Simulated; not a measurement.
How long does CCSD(T) take for C3H6GeN2?

C3H6GeN2 (SMILES [GeH3][c]1cnc[nH]1) has 12 atoms, and is taken here as neutral and with spin multiplicity 1. A run at the CCSD(T)/def2-SVP level (132 basis functions) needed 36 s, on 2 threads of an Arm Neoverse V1. Every run below took under a minute.

Neighbour distances include: Ge–C 1.93 Å, C–N 1.31 to 1.38 Å, C–C 1.38 Å, Ge–H 1.53 to 1.54 Å. Single points, run with an electronic-structure code. Each run used 2 threads of an Arm Neoverse V1.

Method   Basis                       Energy (hartree)  Correlation energy (hartree)  Wall time  Notes
MP2      def2-TZVPP (287 functions)  −2302.56917       −1.14039                      12 s       14 frozen orbitals
CCSD(T)  def2-SVP (132 functions)    −2301.93170       −1.01995                      36 s       14 frozen orbitals

No cost ratio is given, since the runs differ in settings.

Another geometry was used too. Neighbour distances include: Ge–C 1.92 Å, C–N 1.30 to 1.37 Å, C–C 1.37 Å, Ge–H 1.49 to 1.50 Å. Single point, computed with an electronic-structure code. Settings: def2-SVP (132 functions); no search from other starts. r²SCAN-D4 took 3.3 s on 2 threads of an Arm Neoverse V1. Result: energy −2303.85940 hartree, HOMO–LUMO gap 5.43 eV.

The CCSD(T)/def2-SVP run was launched with:
    dft run input.yaml --threads 2 --pin off --max-ram 5220MiB --events-out events.jsonl --progress --plain --runs-dir runs

Times are wall-clock times, each measured once on a shared host, where other jobs can slow it. The program was a development build of December 2026, and later builds may differ in speed. Unless noted, its times include a search for a lower state from other starts. The results hold for the settings shown, and need not be converged.
